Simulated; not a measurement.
# C3H5K at 2 levels of theory: results, times and hardware

C3H5K has 9 atoms, and is taken here as neutral and with spin multiplicity 1. A run at the r²SCAN-D4/def2-SVP level (91 basis functions) took 1.6 s, on 2 threads of an Arm Neoverse V2. Every run below took under ten seconds.

Neighbour distances: C–C 1.20 to 1.44 Å, K–H 1.80 Å, C–H 1.05 to 1.09 Å. No bond of normal length joins C3H4 and KH, which come within 2.25 Å. Single points, computed with an electronic-structure code. Each one ran with 2 threads of an Arm Neoverse V2.
- r²SCAN-D4 (def2-SVP, 91 functions; no search from other starts): 1.6 s; energy −716.82817 hartree
- HF (STO-3G, 33 functions): 0.12 s; energy −708.00298 hartree

No cost ratio is given, since the runs differ in settings.

The r²SCAN-D4/def2-SVP run was launched with `dft run input.yaml --threads 2 --pin off --max-ram 4350MiB --events-out events.jsonl --progress --plain --runs-dir runs`.

Times are wall-clock times, each measured once on a shared host, where other jobs can slow it. The times of the program are those of a development build of December 2026. Unless noted, its times include a search for a lower state from other starts. Results belong to these settings; their convergence is not shown here.
